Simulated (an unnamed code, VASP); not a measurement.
# W17SiS35 at 3 levels of theory: results, times and hardware

The system is a supercell of composition W17SiS35. A run at the r²SCANh level (53 atoms, 1×1×1 k mesh) took 11 min in VASP, on one NVIDIA H100 GPU and 4 MPI ranks on an AMD EPYC 7R13 (Zen 3).

Cell: 53 atoms, edges of 9.381, 9.381 and 12.165 Å, angles of 90°, 90° and 120°, 17.49 Å³ per atom. Single points with forces and stress, computed with VASP 6.6.1. Settings: a 1×1×1 k mesh; no spin polarisation.

| Method | Basis | Gap (eV) | Pressure (GPa) | Largest force (eV/Å) | Wall time | Hardware | Notes |
| --- | --- | --- | --- | --- | --- | --- | --- |
| PBE | PAW (S, Si, W_sv), 400 eV | – | 7.1 | 0.017 | 4.0 min | 1 MPI rank, AMD EPYC (Zen 5) | also fields on a grid |
| r²SCANh | PAW (S, Si, W_sv), 440 eV | 0.79 | 3.6 | 0.458 | 11 min | 1 × NVIDIA H100 + 4 MPI ranks, AMD EPYC 7R13 (Zen 3) | PRECFOCK = Fast |

No cost ratio is given, since the runs differ in hardware and settings. The time of r²SCANh includes a first step with PBE, which took 2.2 min. A busy host probably lengthened the run of r²SCANh.

Cell: 53 atoms, edges of 9.381, 9.381 and 12.165 Å, angles of 90°, 90° and 120°, 17.49 Å³ per atom. Its atoms' positions may differ from those above. Single points with forces, computed with the unnamed code. Settings: no spin polarisation. Each one ran with one NVIDIA H100 GPU and 2 threads of an AMD EPYC 7R13 (Zen 3).

| Method | Basis | k mesh | Gap (eV) | Largest force (eV/Å) |
| --- | --- | --- | --- | --- |
| PBE | PAW (an earlier set), 420 eV | 2×2×2 shifted | 0.38 | 0.381 |
| r²SCAN | PAW (an earlier set), 500 eV | 1×1×1 shifted | 0.67 | 0.308 |

Each step of the r²SCANh run was launched with `mpirun -np 4 vasp_gam > vasp.out`.

Each time is the wall time of a single run on a host shared with other jobs, which makes it rough. Other jobs may have used the GPU too. The unnamed code was a development build of December 2026. Gaps lie between the cell's highest filled and lowest empty level on the k mesh. The 1×1×1 mesh is coarse, and a denser one would cost more. The results hold for the settings shown, and need not be converged.
